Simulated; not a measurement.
# The cost of calculations on BSn23O48

The system is a supercell of composition BSn23O48 with a charge of −1 per cell. A run at the HSE06 level (72 atoms, 1×1×1 shifted k mesh) finished in 7.5 min, on 7 threads of an Arm Neoverse V2. Every run below took under ten minutes.

Cell: 72 atoms, edges of 9.538, 9.538 and 9.636 Å, angles of 90°, 12.18 Å³ per atom. Single points with forces, populations and analysis of states, run with an electronic-structure code. Settings: a 1×1×1 shifted k mesh; no spin polarisation; symmetry off.
- PBE (plane waves to 420 eV with PAW): 5.6 s on one NVIDIA H100 GPU and 4 threads of an AMD EPYC 7R13 (Zen 3); gap 1.76 eV, largest force 0.246 eV/Å
- r²SCAN (plane waves to 500 eV with PAW): 7.6 s on one NVIDIA H100 GPU and 4 threads of an AMD EPYC 7R13 (Zen 3); gap 2.29 eV, largest force 0.248 eV/Å
- HSE06 (plane waves to 420 eV with PAW): 7.5 min on 7 threads of an Arm Neoverse V2; gap 3.34 eV, largest force 0.556 eV/Å

No ratio to PBE is drawn for r²SCAN or HSE06, since the runs differ in hardware or settings. The gap is 1.58 eV wider with HSE06 than with PBE.

Starting cell: 72 atoms, edges of 9.538, 9.538 and 9.636 Å, angles of 90°, 12.18 Å³ per atom. Its atoms' positions may differ from those above. Relaxation of the atoms, run with an electronic-structure code. Further output: populations and analysis of states. Settings: plane waves to 420 eV with PAW; a 1×1×1 shifted k mesh; no spin polarisation; symmetry off. HSE06 took 71 s on one NVIDIA GB300 GPU and 8 threads of an Arm Neoverse V2. Result: gap 3.41 eV.

The HSE06 (single point) run was launched with `dft run in.yaml --threads 7 --pin off --max-ram 26600MiB --runs-dir r --events-out ev --progress --plain`.

Times are wall-clock times, each measured once on a shared host, where other jobs can slow it. Other jobs may have used the GPU too. The times of the program are those of a development build of December 2026. Gaps lie between the cell's highest filled and lowest empty level on the k mesh. Results belong to these settings; their convergence is not shown here.
